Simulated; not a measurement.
# CH5KSSn at 3 levels of theory: results, times and hardware

CH5KSSn has 9 atoms, and is taken here as neutral and with spin multiplicity 1. A run at the CCSD(T)/def2-SVP level (107 basis functions) finished in 24 s, on 2 threads of an Intel Xeon at 2.5 GHz (Skylake/Cascade Lake). Every run below took under a minute.

Neighbour distances include: K–Sn 3.46 Å, Sn–S 2.67 Å, Sn–C 2.31 Å, K–S 3.03 Å. Single points, run with an electronic-structure code. Settings: core potential. Each run used 2 threads of an Intel Xeon at 2.5 GHz (Skylake/Cascade Lake).
- PBE0 (def2-TZVPD, 220 functions; also forces): 21 s; energy −1253.26740 hartree, HOMO–LUMO gap 4.02 eV, dipole 8.09 D
- MP2 (def2-TZVPP, 226 functions; 15 frozen orbitals): 19 s; energy −1251.76399 hartree, correlation energy −0.86590 hartree
- CCSD(T) (def2-SVP, 107 functions; 15 frozen orbitals): 24 s; energy −1251.14696 hartree, correlation energy −0.51262 hartree

No ratio to PBE0/def2-TZVPD is drawn for MP2/def2-TZVPP or CCSD(T)/def2-SVP, since the runs differ in settings.

The CCSD(T)/def2-SVP run was launched with `dft run input.yaml --threads 2 --pin off --max-ram 4350MiB --events-out events.jsonl --progress --plain --runs-dir runs`.

Each time is the wall time of a single run on a host shared with other jobs, which makes it rough. The times of the program are those of a development build of December 2026. Unless noted, its times include a search for a lower state from other starts. Results belong to these settings; their convergence is not shown here.
